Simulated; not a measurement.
# What LDA and CCSD(T) cost for CH5NOSiSn

CH5NOSiSn (SMILES N=[C]1O[SiH2][SnH2]1) has 10 atoms, and is taken here as neutral and with spin multiplicity 1. A run at the CCSD(T)/def2-TZVPP level (255 basis functions) took 79 s, on 4 threads of an Intel Xeon 6975P-C (Granite Rapids).

Neighbour distances include: Sn–Si 2.54 Å, Sn–C 2.23 Å, Si–O 1.69 Å, C–O 1.37 Å. Single points, run with an electronic-structure code. Settings: core potential. Each run used 4 threads of an Intel Xeon 6975P-C (Granite Rapids).

| Method | Basis | Energy (hartree) | Correlation energy (hartree) | HOMO–LUMO gap (eV) | Dipole (D) | Wall time | Notes |
| --- | --- | --- | --- | --- | --- | --- | --- |
| LDA | def2-TZVPP (255 functions) | −672.10427 | – | 3.92 | – | 1.4 s |  |
| BLYP-D4 | def2-TZVPP (255 functions) | −674.86674 | – | 3.93 | – | 1.9 s |  |
| B97M-V | def2-TZVPP (255 functions) | −674.84433 | – | 4.36 | – | 7.0 s |  |
| r²SCAN-D4 | def2-TZVPP (255 functions) | −674.91432 | – | 4.45 | 3.32 | 3.6 s | also forces |
| HSE06-D4 | def2-TZVPP (255 functions) | −674.62916 | – | 5.12 | – | 3.1 s |  |
| LC-ωPBE | def2-TZVPP (255 functions) | −674.77621 | – | 10.32 | – | 2.3 s |  |
| PBE0-D4 | def2-TZVPP (255 functions) | −674.64604 | – | 5.87 | – | 2.9 s |  |
| B2PLYP | def2-TZVPP (255 functions) | −674.48916 | – | – | – | 6.0 s | 12 frozen orbitals |
| MP2 | def2-QZVPP (473 functions) | −673.75338 | −1.30217 | – | – | 18 s | 12 frozen orbitals |
| RPA@PBE | def2-TZVPP (255 functions) | −673.97399 | −1.62002 | – | – | 5.5 s | 12 frozen orbitals |
| CCSD(T) | def2-TZVPP (255 functions) | −673.53715 | −1.10446 | – | – | 79 s | 12 frozen orbitals |

On like hardware and at like settings, B2PLYP/def2-TZVPP took about 4.4 times as long as LDA/def2-TZVPP, RPA@PBE/def2-TZVPP about 4.1 times and CCSD(T)/def2-TZVPP about 58 times. No ratio to LDA/def2-TZVPP is drawn for r²SCAN-D4/def2-TZVPP or MP2/def2-QZVPP, since the runs differ in settings.

The CCSD(T)/def2-TZVPP run was launched with `dft run in.yaml --threads 4 --pin off --events-out ev --progress --plain --max-ram 10444MiB`.

Each time is the wall time of a single run on a shared host, where other jobs can slow it. The times of the program are those of a development build of December 2026. Unless noted, its times include a search for a lower state from other starts. The results hold for the settings shown, and need not be converged.
